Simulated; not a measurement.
# SnAsPH5: results and run times by method

SnAsPH5 (SMILES [AsH2][PH2][SnH]) has 8 atoms, and is taken here as neutral and with spin multiplicity 2. A run at the r²SCAN-D4/def2-SVP level (101 basis functions) needed 3.3 s, on 2 threads of an Arm Neoverse V2. Every run below took under ten seconds.

Neighbour distances include: Sn–P 2.53 Å, As–P 2.28 Å, Sn–H 1.78 Å, As–H 1.49 to 1.50 Å. Single points, run with an electronic-structure code. Settings: unrestricted. Hardware for each run: 2 threads of an Arm Neoverse V2.
- r²SCAN-D4 (def2-SVP, 101 functions; no search from other starts; core potential): 3.3 s; energy −2794.15989 hartree
- HF (STO-3G, 59 functions): 1.0 s; energy −8512.33300 hartree

No cost ratio is given, since the runs differ in settings.

The r²SCAN-D4/def2-SVP run was launched with `dft run input.yaml --threads 2 --pin off --max-ram 4350MiB --events-out events.jsonl --progress --plain --runs-dir runs`.

Times are wall-clock times, each measured once on a shared host, where other jobs can slow it. The times of the program are those of a development build of December 2026. Unless noted, its times include a search for a lower state from other starts. The results hold for the settings shown, and need not be converged.
